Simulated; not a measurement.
Timings for C4H7BrGe: HF and r²SCAN

C4H7BrGe (SMILES C=CC(Br)=[CH][GeH3]) has 13 atoms, and is taken here as neutral and with spin multiplicity 1. A run at the r²SCAN-D4/def2-SVP level (155 basis functions) needed 2.5 s, on 4 threads of an Arm Neoverse V1. Every run below took under ten seconds.

Neighbour distances include: C–Br 1.91 Å, Ge–C 1.94 Å, C–C 1.33 to 1.45 Å, Ge–H 1.49 Å. Single points, run with an electronic-structure code. Each one ran with 4 threads of an Arm Neoverse V1.

Method     Basis                     Energy (hartree)  Wall time  Notes
r²SCAN-D4  def2-SVP (155 functions)  −4806.94647       2.5 s      no search from other starts
HF         STO-3G (63 functions)     −4750.06367       0.34 s

No cost ratio is given, since the runs differ in settings.

The r²SCAN-D4/def2-SVP run was launched with:
    dft run input.yaml --threads 4 --pin off --max-ram 7830MiB --events-out events.jsonl --progress --plain --runs-dir runs

Each time is the wall time of a single run on a shared host, where other jobs can slow it. The program was a development build of December 2026, and later builds may differ in speed. Unless noted, its times include a search for a lower state from other starts. The results hold for the settings shown, and need not be converged.
